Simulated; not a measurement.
# CBClSi at 3 levels of theory: results, times and hardware

CBClSi (SMILES [Si]=C=BCl) has 4 atoms, and is taken here as neutral and with spin multiplicity 3, which need not be its ground state. A run at the PBE0/def2-TZVPD level (163 basis functions) took 73 s, on 1 thread of an Intel Xeon at 2.5 GHz (Skylake/Cascade Lake). Every run below took under five minutes.

Neighbour distances: B–Cl 1.68 Å, Si–C 1.79 Å, B–C 1.37 Å. Single points, run with an electronic-structure code. Settings: unrestricted. Each run used 1 thread of an Intel Xeon at 2.5 GHz (Skylake/Cascade Lake).
- r²SCAN-D4 (def2-SVP, 64 functions; no search from other starts): 6.9 s; energy −812.12177 hartree
- HF (STO-3G, 28 functions): 6.3 s; energy −801.78483 hartree

No cost ratio is given, since the runs differ in settings. ⟨S²⟩ of the unrestricted determinant reaches 2.22, against 2.00 for a pure spin state.

Another geometry was used too. Neighbour distances: B–Cl 1.69 Å, Si–C 1.70 Å, B–C 1.39 Å. Single point, run with an electronic-structure code. Settings: def2-TZVPD (163 functions); unrestricted. PBE0 took 73 s on 1 thread of an Intel Xeon at 2.5 GHz (Skylake/Cascade Lake). Result: energy −812.18510 hartree.

The PBE0/def2-TZVPD run was launched with `dft run input.yaml --threads 1 --pin off --max-ram 2610MiB --events-out events.jsonl --progress --plain --runs-dir runs`.

Each time is the wall time of a single run on a shared host, where other jobs can slow it. The times of the program are those of a development build of December 2026. Unless noted, its times include a search for a lower state from other starts. Results belong to these settings; their convergence is not shown here.
